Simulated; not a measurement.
# How long does r²SCAN take for ZrO2?

The system is a periodic cell of composition ZrO2. A run at the r²SCAN level (96 atoms, 1×1×1 k mesh) finished in 5.2 s, on one NVIDIA GB300 GPU and 8 threads of an Arm Neoverse V2.

Cell: 96 atoms, space group P1, edges of 10.256, 10.423 and 10.590 Å, angles of 90°, 99.6° and 90°, 11.63 Å³ per atom. Single points with forces, populations and analysis of states, run with an electronic-structure code. Settings: a 1×1×1 k mesh; no spin polarisation. Hardware for each run: one NVIDIA GB300 GPU and 8 threads of an Arm Neoverse V2.
- PBE (plane waves to 420 eV with PAW): 3.1 s; gap 2.92 eV, largest force 8.489 eV/Å
- r²SCAN (plane waves to 500 eV with PAW): 5.2 s; gap 3.33 eV, largest force 8.750 eV/Å

No ratio is drawn from the two times, since the runs differ in settings. The forces show that the atoms are well away from equilibrium.

The r²SCAN run was launched with `dft run in.yaml --threads 8 --pin off --max-ram 118750MiB --runs-dir r --events-out ev --progress --plain --backend cuda --devices 0,`.

Each time is the wall time of a single run on a shared host, where other jobs can slow it. Other jobs may have used the GPU too. The times of the program are those of a development build of December 2026. Gaps are read on the k mesh, which can miss the band edges. The results hold for the settings shown, and need not be converged.
